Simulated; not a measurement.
# C12H20F6N2O4S2: results and run times by method

C12H20F6N2O4S2 (SMILES CCCC[N+]1(C)CCCC1.O=S1(=O)[N-]S(=O)(=O)C(F)(F)C(F)(F)C1(F)F) has 46 atoms, and is taken here as neutral and with spin multiplicity 3, which need not be its ground state. A run at the PBE0-D4/def2-TZVP level (938 basis functions) finished in 21 s, on one NVIDIA H100 GPU and 2 threads of an AMD EPYC 7R13 (Zen 3).

Neighbour distances include: S–O 1.48 to 1.49 Å, N–S 1.64 to 1.65 Å, C–S 1.90 Å, C–F 1.35 to 1.36 Å. No bond of normal length joins C9H20N and C3F6NO4S2, which come within 2.15 Å. Single points, run with an electronic-structure code. Settings: def2-TZVP (938 functions); unrestricted; no search from other starts; density fitting. Hardware for each run: one NVIDIA H100 GPU and 2 threads of an AMD EPYC 7R13 (Zen 3).

| Method | Energy (hartree) | Wall time | Notes |
| --- | --- | --- | --- |
| PBE-D4 | −2273.64166 | 16 s | started from an earlier run |
| PBE0-D4 | −2273.69368 | 21 s |  |

No ratio is drawn from the two times, since the runs differ in settings.

The PBE0-D4 run was launched with `dft run in.yaml --threads 2 --pin off --events-out ev --progress --plain --max-ram 22528MiB --backend cuda --devices 0, --max-vram 18GiB`.

Times are wall-clock times, each measured once on a shared host, where other jobs can slow it. Other jobs may have used the GPU too. The times of the program are those of a development build of December 2026. Results belong to these settings; their convergence is not shown here.
